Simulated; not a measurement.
# The cost of calculations on CSi6

CSi6 has 7 atoms, and is taken here as neutral and with spin multiplicity 1. A run at the CCSD(T)/def2-TZVPP level (283 basis functions) finished in 6.0 min, on 4 threads of an Intel Xeon Platinum 8375C (Ice Lake), building on an earlier run. Every run below took under ten minutes.

Neighbour distances: Si–Si 2.29 to 2.70 Å, Si–C 1.88 to 2.15 Å. Single points, run with an electronic-structure code. Settings: no search from other starts. Each one ran with 4 threads of an Intel Xeon Platinum 8375C (Ice Lake).

| Method | Basis | Energy (hartree) | Correlation energy (hartree) | HOMO–LUMO gap (eV) | Wall time | Notes |
| --- | --- | --- | --- | --- | --- | --- |
| PBE-D4 | def2-TZVP (253 functions) | −1774.16994 | – | 2.14 | 3.1 s | started from an earlier run |
| B97M-V | def2-TZVP (253 functions) | −1774.62774 | – | 2.45 | 10 s | started from an earlier run |
| r²SCAN-D4 | def2-TZVP (253 functions) | −1774.87685 | – | 2.37 | 6.5 s | started from an earlier run |
| HF | STO-3G (59 functions) | −1750.77410 | – | 9.47 | 0.86 s |  |
| PBE0-D4 | def2-TZVP (253 functions) | −1774.30231 | – | 3.63 | 7.5 s | started from an earlier run |
| B2PLYP | def2-TZVP (253 functions) | −1774.28757 | – | – | 13 s | 31 frozen orbitals; started from an earlier run |
| MP2 | def2-TZVP (253 functions) | −1772.19938 | −0.84970 | – | 6.0 s | 31 frozen orbitals; started from an earlier run |
| RPA@PBE | def2-TZVP (253 functions) | −1772.60637 | −1.33833 | – | 7.0 s | 31 frozen orbitals; started from an earlier run |
| CCSD(T) | def2-TZVPP (283 functions) | −1772.27631 | −0.92622 | – | 6.0 min | 31 frozen orbitals; started from an earlier run |

No ratio to PBE-D4/def2-TZVP is drawn for the higher levels, because of different settings or a start from an earlier run.

The CCSD(T)/def2-TZVPP run was launched with `dft run in.yaml --threads 4 --pin off --events-out ev --progress --plain --max-ram 4787MiB`.

Each time is the wall time of a single run on a host shared with other jobs, which makes it rough. The times of the program are those of a development build of December 2026. The results hold for the settings shown, and need not be converged.
